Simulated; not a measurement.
The cost of calculations on CuC64

The system is a supercell of composition CuC64 with a charge of +1 per cell. A run at the HSE06 level (65 atoms, 1×1×1 shifted k mesh) needed 60 s, on one NVIDIA H100 GPU and 2 threads of an AMD EPYC 7R13 (Zen 3). Every run below took under five minutes.

Cell: 65 atoms, edges of 7.108 Å, angles of 90°, 5.52 Å³ per atom. Single points with forces, populations and analysis of states, run with an electronic-structure code. Settings: a 1×1×1 shifted k mesh; no spin polarisation; symmetry off. Hardware for each run: one NVIDIA H100 GPU and 2 threads of an AMD EPYC 7R13 (Zen 3).

Method  Basis        Gap (eV)  Largest force (eV/Å)  Wall time
LDA     PAW, 420 eV  5.04      0.103                 19 s
PBE     PAW, 420 eV  5.07      0.141                 19 s
r²SCAN  PAW, 500 eV  5.36      0.203                 22 s
HSE06   PAW, 420 eV  –         0.366                 60 s

No ratio to PBE is drawn for r²SCAN or HSE06, because of different settings or a GPU on a shared host. At one k point in this cell, the results of HSE06 may be off. A busy host probably lengthened these runs.

The HSE06 run was launched with:
    dft run in.yaml --threads 2 --pin off --max-ram 30400MiB --runs-dir r --events-out ev --progress --plain --backend cuda --devices 0, --max-vram 18GiB

Each time is the wall time of a single run on a host shared with other jobs, which makes it rough. Other jobs may have used the GPU too. The times of the program are those of a development build of December 2026. Gaps lie between the cell's highest filled and lowest empty level on the k mesh. The 1×1×1 mesh is coarse, and a denser one would cost more. Results belong to these settings; their convergence is not shown here.
